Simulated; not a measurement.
# How long does PBE0 take for BSiH4OClF2?

BSiH4OClF2 has 10 atoms, and is taken here as neutral and with spin multiplicity 1. A geometry optimisation at the PBE0-D4/def2-SVP level (112 basis functions) needed 66 s, on 2 threads of an Intel Xeon Platinum 8488C (Sapphire Rapids). Every run below took under five minutes.

Neighbour distances at the start include: B–Cl 1.82 Å, Si–O 1.73 Å, B–F 1.30 to 1.31 Å, Si–H 1.48 to 1.49 Å. No bond of normal length joins BClF2 and SiH4O, which come within 2.79 Å. Geometry optimisation, computed with an electronic-structure code. Settings: def2-SVP (112 functions). PBE0-D4 took 66 s on 2 threads of an Intel Xeon Platinum 8488C (Sapphire Rapids). Result: energy −1051.02313 hartree, dipole 5.31 D.

Neighbour distances at the start include: B–Cl 1.82 Å, Si–O 1.68 Å, B–F 1.31 Å, Si–H 1.48 to 1.49 Å. No bond of normal length joins BClF2 and SiH4O, which come within 2.63 Å. Geometry optimisation, computed with an electronic-structure code. Settings: def2-SVP (112 functions). B3LYP-D4 took 1.8 min on 2 threads of an Intel Xeon at 2.5 GHz (Skylake/Cascade Lake). Result: energy −1051.64511 hartree, dipole 5.33 D.

The PBE0-D4 run was launched with `dft run input.yaml --threads 2 --pin off --max-ram 3072MiB --backend cpu --events-out ev --progress --plain --runs-dir out`.

Times are wall-clock times, each measured once on a shared host, where other jobs can slow it. The times of the program are those of a development build of December 2026. Unless noted, its times include a search for a lower state from other starts. Results belong to these settings; their convergence is not shown here.
